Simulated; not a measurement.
# Timings for NbMo17S35: PBE, HSE06 and more

The system is a supercell of composition NbMo17S35 with a charge of −1 per cell. A run at the HSE06 level (53 atoms, 1×1×1 shifted k mesh) took 20 s, on one NVIDIA H100 GPU and 2 threads of an AMD EPYC 7R13 (Zen 3), building on an earlier run.

Cell: 53 atoms, edges of 9.367, 9.367 and 12.083 Å, angles of 90°, 90° and 120°, 17.32 Å³ per atom. Single points with forces, run with an electronic-structure code. Settings: a 1×1×1 shifted k mesh; no spin polarisation. Each run used one NVIDIA H100 GPU and 2 threads of an AMD EPYC 7R13 (Zen 3).

| Method | Basis | Gap (eV) | Largest force (eV/Å) | Wall time | Notes |
| --- | --- | --- | --- | --- | --- |
| LDA | PAW (an earlier set), 420 eV | 1.21 | 0.430 | 4.0 s |  |
| PBE | PAW (an earlier set), 550 eV | 1.24 | 0.015 | 8.7 s |  |
| r²SCAN | PAW (an earlier set), 500 eV | 1.37 | 0.222 | 6.4 s |  |
| HSE06 | PAW (an earlier set), 420 eV | – | 0.589 | 20 s | started from an earlier run; also populations and analysis of states |

No ratio to PBE is drawn for r²SCAN or HSE06, since the runs differ in settings. At one k point in this cell, the results of HSE06 may be off.

Times are wall-clock times, each measured once on a shared host, where other jobs can slow it. Other jobs may have used the GPU too. The times of the program are those of a development build of December 2026. Gaps lie between the cell's highest filled and lowest empty level on the k mesh. The 1×1×1 mesh is coarse, and a denser one would cost more. The results hold for the settings shown, and need not be converged.
